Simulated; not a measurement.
# GaB2SiH4Cl: results and run times by method

GaB2SiH4Cl has 9 atoms, and is taken here as neutral and with spin multiplicity 1. A run at the r²SCAN-D4/def2-SVP level (116 basis functions) finished in 2.7 s, on 2 threads of an Intel Xeon Platinum 8259CL (Cascade Lake).

Neighbour distances include: Ga–Cl 2.41 Å, Ga–Si 2.85 Å, B–Cl 1.95 Å, B–Si 1.90 to 2.01 Å. Single points, computed with an electronic-structure code. Each one ran with 2 threads of an Intel Xeon Platinum 8259CL (Cascade Lake).

| Method | Basis | Energy (hartree) | HOMO–LUMO gap (eV) | Wall time | Notes |
| --- | --- | --- | --- | --- | --- |
| r²SCAN-D4 | def2-SVP (116 functions) | −2725.98978 | 1.45 | 2.7 s | no search from other starts |
| HF | STO-3G (50 functions) | −2692.07140 | – | 2.0 s |  |

No ratio is drawn from the two times, since the runs differ in settings.

The r²SCAN-D4/def2-SVP run was launched with `dft run input.yaml --threads 2 --pin off --max-ram 4350MiB --events-out events.jsonl --progress --plain --runs-dir runs`.

Times are wall-clock times, each measured once on a host shared with other jobs, which makes it rough. The program was a development build of December 2026, and later builds may differ in speed. Unless noted, its times include a search for a lower state from other starts. Results belong to these settings; their convergence is not shown here.
